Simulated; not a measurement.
SnGe2Se3: results and run times by method

The system is a crystal of composition SnGe2Se3. A run at the r²SCAN level (6 atoms, 8×8×8 k mesh) needed 35 s, on 2 threads of an Arm Neoverse V2. Every run below took under a minute.

Cell: 6 atoms, space group I4/mmm, edges of 9.136 Å, angles of 154.2°, 154.2° and 36.8°, 24.07 Å³ per atom. Single points with forces, stress and bands on a path, computed with an electronic-structure code. Settings: an 8×8×8 k mesh; no spin polarisation. Each one ran with 2 threads of an Arm Neoverse V2.

Method  Basis        Gap (eV)  Pressure (GPa)  Largest force (eV/Å)  Wall time
PBE     PAW, 420 eV  none      1.2             0.065                 16 s
r²SCAN  PAW, 500 eV  0.12      0.0             0.000                 35 s

No ratio is drawn from the two times, since the runs differ in settings.

The r²SCAN run was launched with:
    dft run input.yaml --threads 2 --pin off --max-ram 3686MiB --backend cpu --events-out ev --progress --plain --runs-dir out

Each time is the wall time of a single run on a host shared with other jobs, which makes it rough. The program was a development build of December 2026, and later builds may differ in speed. Gaps are read on the k mesh, which can miss the band edges. The results hold for the settings shown, and need not be converged.
